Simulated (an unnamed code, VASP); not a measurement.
Timings for W2Pb: PBE and r²SCAN

The system is a crystal of composition W2Pb. A run at the r²SCAN level (6 atoms, 8×8×8 k mesh) took 17 min in VASP, with 1 MPI rank on an AMD EPYC (Zen 5).

Starting cell: 6 atoms, space group I4/mcm, edges of 6.030 Å, angles of 106.5°, 106.5° and 115.6°, 27.89 Å³ per atom. Relaxation of cell and atoms, computed with the unnamed code. Settings: plane waves to 420 eV with PAW; a 4×4×4 k mesh; no spin polarisation; PBE. Result: relaxed volume 20.05 Å³/atom, no gap.

Another cell: 6 atoms, space group I4/mcm, edges of 5.392 Å, angles of 105.4°, 105.4° and 117.9°, 19.79 Å³ per atom. Single point with forces and stress, computed with VASP 6.6.1. Settings: plane waves to 550 eV with PAW (Pb_d, W_sv); an 8×8×8 k mesh; no spin polarisation. r²SCAN took 17 min with 1 MPI rank on an AMD EPYC (Zen 5). Result: no gap, pressure −4.8 GPa, largest force 1.552 eV/Å.

The forces show that the atoms are well away from equilibrium. The time of r²SCAN includes a first step with PBE, which took 4.2 min.

Each step of the r²SCAN run was launched with:
    mpirun -np 1 vasp_std > vasp.out

Times are wall-clock times, each measured once on a shared host, where other jobs can slow it. The results hold for the settings shown, and need not be converged.
